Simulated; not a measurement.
# What r²SCAN and MP2 cost for Nb2B2

Nb2B2 has 4 atoms, and is taken here as neutral and with spin multiplicity 3, which need not be its ground state. A run at the MP2/def2-SVPD level (108 basis functions) needed 8.5 s, on 2 threads of an Arm Neoverse V2.

Neighbour distances at the start: Nb–Nb 2.19 Å, Nb–B 2.10 to 2.79 Å, B–B 1.54 Å. Geometry optimisation, computed with an electronic-structure code. Settings: def2-TZVP (142 functions); unrestricted; no search from other starts; core potential. r²SCAN-D4 took 78 s on 2 threads of an Arm Neoverse V2. Result: energy −163.47884 hartree, dipole 5.60 D.

The geometry is the same as at the start above. Single point with forces, run with an electronic-structure code. Settings: def2-SVPD (108 functions); unrestricted; no search from other starts; core potential. MP2 (2 frozen orbitals) took 8.5 s on 2 threads of an Arm Neoverse V2. Result: energy −162.45650 hartree, correlation energy −0.72770 hartree.

⟨S²⟩ of the unrestricted determinant reaches 4.36, against 2.00 for a pure spin state.

The MP2/def2-SVPD run was launched with `dft run in.yaml --threads 2 --pin off --events-out ev --progress --plain --max-ram 4352MiB`.

Each time is the wall time of a single run on a host shared with other jobs, which makes it rough. The times of the program are those of a development build of December 2026. Results belong to these settings; their convergence is not shown here.
